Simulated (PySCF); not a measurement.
# What B97-D and CAM-B3LYP cost for C8H14O2

C8H14O2 (SMILES COC1CCCCC1C=O) has 24 atoms, and is taken here as neutral and with spin multiplicity 1. An NMR calculation at the CAM-B3LYP/6-31G* level (168 basis functions) took 39 s in PySCF, on 1 thread of an Intel Xeon Platinum 8581C (Emerald Rapids). Every run below took under a minute.

Neighbour distances: C–O 1.20 to 1.41 Å, C–C 1.51 to 1.55 Å, C–H 1.09 to 1.11 Å. NMR calculation, run with PySCF 2.14.0 (with in-house routines). Settings: 6-31G* (168 functions); density fitting. CAM-B3LYP took 39 s on 1 thread of an Intel Xeon Platinum 8581C (Emerald Rapids). Result: mean C shielding 136.0 ppm, mean H shielding 29.56 ppm, HOMO–LUMO gap 9.27 eV.

Another geometry was used too. Neighbour distances: C–O 1.20 to 1.42 Å, C–C 1.51 to 1.55 Å, C–H 1.09 to 1.11 Å. Single point, run with PySCF 2.14.0 (with in-house routines). Settings: def2-SVP (210 functions); density fitting. B97-D took 39 s on 1 thread of an Intel Xeon Platinum 8581C (Emerald Rapids). Result: energy −463.02422 hartree, HOMO–LUMO gap 3.95 eV, dipole 2.83 D.

Times are wall-clock times, each measured once on a shared host, where other jobs can slow it. Results belong to these settings; their convergence is not shown here.
